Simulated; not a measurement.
What HF and r²SCAN cost for C2H7ClGaN

C2H7ClGaN has 12 atoms, and is taken here as neutral and with spin multiplicity 1. A run at the r²SCAN-D4/def2-SVP level (127 basis functions) needed 1.4 s, on 2 threads of an Intel Xeon 6975P-C (Granite Rapids). Every run below took under ten seconds.

Neighbour distances include: Ga–Cl 2.47 Å, Ga–N 1.83 Å, Ga–C 2.02 to 2.03 Å, C–Cl 1.83 Å. Single points, computed with an electronic-structure code. Each run used 2 threads of an Intel Xeon 6975P-C (Granite Rapids).

Method     Basis                     Energy (hartree)  HOMO–LUMO gap (eV)  Wall time  Notes
r²SCAN-D4  def2-SVP (127 functions)  −2519.63427       5.16                1.4 s      no search from other starts
HF         STO-3G (49 functions)     −2488.11124       –                   0.22 s

No cost ratio is given, since the runs differ in settings.

The r²SCAN-D4/def2-SVP run was launched with:
    dft run input.yaml --threads 2 --pin off --max-ram 5220MiB --events-out events.jsonl --progress --plain --runs-dir runs

Times are wall-clock times, each measured once on a host shared with other jobs, which makes it rough. The times of the program are those of a development build of December 2026. Unless noted, its times include a search for a lower state from other starts. Results belong to these settings; their convergence is not shown here.
